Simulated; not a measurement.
# How long does PBE0 take for GaAsH6?

GaAsH6 has 8 atoms, and is taken here with a charge of −1 and with spin multiplicity 2. A run at the PBE0-D4/def2-TZVPD level (162 basis functions) took 2.6 s, on 4 threads of an Intel Xeon 6975P-C (Granite Rapids), building on an earlier run. Every run below took under ten seconds.

Neighbour distances: Ga–As 2.71 Å, As–H 1.51 Å, Ga–H 1.57 to 1.58 Å. Single points, computed with an electronic-structure code. Settings: def2-TZVPD (162 functions); unrestricted; no search from other starts; started from an earlier run. Each one ran with 4 threads of an Intel Xeon 6975P-C (Granite Rapids).

| Method | Energy (hartree) | Wall time |
| --- | --- | --- |
| PBE-D4 | −4163.64311 | 1.6 s |
| r²SCAN-D4 | −4164.25592 | 2.9 s |
| PBE0-D4 | −4163.74886 | 2.6 s |

No ratio to PBE-D4 is drawn for r²SCAN-D4 or PBE0-D4, because of a start from an earlier run. The highest filled level lies above zero in at least one run, where the extra charge is then held only by the finite basis.

The PBE0-D4 run was launched with `dft run in.yaml --threads 4 --pin off --events-out ev --progress --plain --max-ram 3916MiB`.

Times are wall-clock times, each measured once on a shared host, where other jobs can slow it. The times of the program are those of a development build of December 2026. The results hold for the settings shown, and need not be converged.
